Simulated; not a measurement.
# What HF and r²SCAN cost for AlBSi2H7

AlBSi2H7 (SMILES [AlH2][SiH+][BH2-][SiH2+]) has 11 atoms, and is taken here with a charge of +1 and with spin multiplicity 1. A run at the r²SCAN-D4/def2-SVP level (103 basis functions) needed 3.6 s, on 1 thread of an Intel Xeon Platinum 8259CL (Cascade Lake). Every run below took under ten seconds.

Neighbour distances include: Al–Si 2.47 Å, B–Si 1.96 to 2.01 Å, Si–H 1.47 to 1.49 Å, Al–H 1.55 to 1.57 Å. Single points, run with an electronic-structure code. Each one ran with 1 thread of an Intel Xeon Platinum 8259CL (Cascade Lake).

| Method | Basis | Energy (hartree) | HOMO–LUMO gap (eV) | Wall time | Notes |
| --- | --- | --- | --- | --- | --- |
| r²SCAN-D4 | def2-SVP (103 functions) | −849.71511 | 2.29 | 3.6 s | no search from other starts |
| HF | STO-3G (39 functions) | −838.44131 | – | 0.40 s |  |

No ratio is drawn from the two times, since the runs differ in settings.

The r²SCAN-D4/def2-SVP run was launched with `dft run input.yaml --threads 1 --pin off --max-ram 2610MiB --events-out events.jsonl --progress --plain --runs-dir runs`.

Each time is the wall time of a single run on a host shared with other jobs, which makes it rough. The times of the program are those of a development build of December 2026. Unless noted, its times include a search for a lower state from other starts. Results belong to these settings; their convergence is not shown here.
